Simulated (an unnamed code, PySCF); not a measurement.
# What r²SCAN and CCSD(T) cost for C7H9Al

C7H9Al (SMILES [CH3][AlH][c]1ccccc1) has 17 atoms, and is taken here as neutral and with spin multiplicity 1. A run at the CCSD(T)/def2-SVP level (161 basis functions) took 40 s in the unnamed code, on 4 threads of an Arm Neoverse V2.

Neighbour distances: Al–C 1.96 to 1.97 Å, C–C 1.40 to 1.42 Å, Al–H 1.61 Å, C–H 1.10 to 1.11 Å. Single points, computed with the unnamed code. Each one ran with 4 threads of an Arm Neoverse V2.

| Method | Basis | Energy (hartree) | Correlation energy (hartree) | Wall time | Notes |
| --- | --- | --- | --- | --- | --- |
| MP2 | def2-TZVPP (385 functions) | −513.54136 | −1.20289 | 12 s | 12 frozen orbitals |
| CCSD(T) | def2-SVP (161 functions) | −513.05855 | −1.09441 | 40 s | 12 frozen orbitals |

No ratio is drawn from the two times, since the runs differ in settings.

Another geometry was used too. Neighbour distances: Al–C 1.99 Å, C–C 1.38 to 1.40 Å, Al–H 1.55 Å, C–H 1.08 to 1.10 Å. TDDFT calculation with polarisability, run with PySCF 2.14.0 (with in-house routines). Settings: def2-SVPD (236 functions); density fitting; PBE0 (6 singlets and 2 triplets). Result: lowest singlet excitation 4.97 eV, HOMO–LUMO gap 5.98 eV.

Neighbour distances: Al–C 1.99 Å, C–C 1.38 to 1.40 Å, Al–H 1.55 Å, C–H 1.08 to 1.10 Å. Single point, computed with the unnamed code. Settings: def2-SVP (161 functions); no search from other starts. r²SCAN-D4 took 2.1 s on 4 threads of an Arm Neoverse V2. Result: energy −514.12312 hartree.

The CCSD(T)/def2-SVP run was launched with `dft run input.yaml --threads 4 --pin off --max-ram 7830MiB --events-out events.jsonl --progress --plain --runs-dir runs`.

Each time is the wall time of a single run on a shared host, where other jobs can slow it. The times of the unnamed code are those of a development build of December 2026. Unless noted, its times include a search for a lower state from other starts. Results belong to these settings; their convergence is not shown here.
